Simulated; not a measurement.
# C10H17GeN: results and run times by method

C10H17GeN has 29 atoms, and is taken here with a charge of +1 and with spin multiplicity 2. A run at the PBE0-D4/def2-SVP level (271 basis functions) needed 26 s, on 4 threads of an Arm Neoverse V1.

Neighbour distances include: Ge–N 1.87 Å, Ge–C 1.95 to 1.96 Å, C–N 1.46 to 1.47 Å, C–C 1.35 to 1.55 Å. Single points, computed with an electronic-structure code. Settings: def2-SVP (271 functions); unrestricted; no search from other starts. Each one ran with 4 threads of an Arm Neoverse V1.

| Method | Energy (hartree) | Wall time | Notes |
| --- | --- | --- | --- |
| PBE-D4 | −2521.23219 | 19 s | started from an earlier run |
| PBE0-D4 | −2521.34383 | 26 s |  |

No ratio is drawn from the two times, since the runs differ in settings.

The PBE0-D4 run was launched with `dft run in.yaml --threads 4 --pin off --events-out ev --progress --plain --max-ram 6963MiB`.

Each time is the wall time of a single run on a shared host, where other jobs can slow it. The times of the program are those of a development build of December 2026. Results belong to these settings; their convergence is not shown here.
